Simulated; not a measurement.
# How long does CCSD(T) take for CH5F2Si2?

CH5F2Si2 has 10 atoms, and is taken here with a charge of +1 and with spin multiplicity 1. A run at the CCSD(T)/def2-SVP level (103 basis functions) took 10 s, on 2 threads of an Intel Xeon Platinum 8375C (Ice Lake). Every run below took under a minute.

Neighbour distances include: Si–Si 2.52 Å, Si–F 1.59 Å, Si–C 1.85 Å, Si–H 1.47 to 1.70 Å. Single points, run with an electronic-structure code. Each one ran with 2 threads of an Intel Xeon Platinum 8375C (Ice Lake).
- MP2 (def2-TZVPP, 247 functions; 13 frozen orbitals): 8.1 s; energy −818.39498 hartree, correlation energy −0.89415 hartree
- CCSD(T) (def2-SVP, 103 functions; 13 frozen orbitals): 10 s; energy −817.72524 hartree, correlation energy −0.75086 hartree

No ratio is drawn from the two times, since the runs differ in settings.

The CCSD(T)/def2-SVP run was launched with `dft run input.yaml --threads 2 --pin off --max-ram 4350MiB --events-out events.jsonl --progress --plain --runs-dir runs`.

Each time is the wall time of a single run on a shared host, where other jobs can slow it. The program was a development build of December 2026, and later builds may differ in speed. Unless noted, its times include a search for a lower state from other starts. Results belong to these settings; their convergence is not shown here.
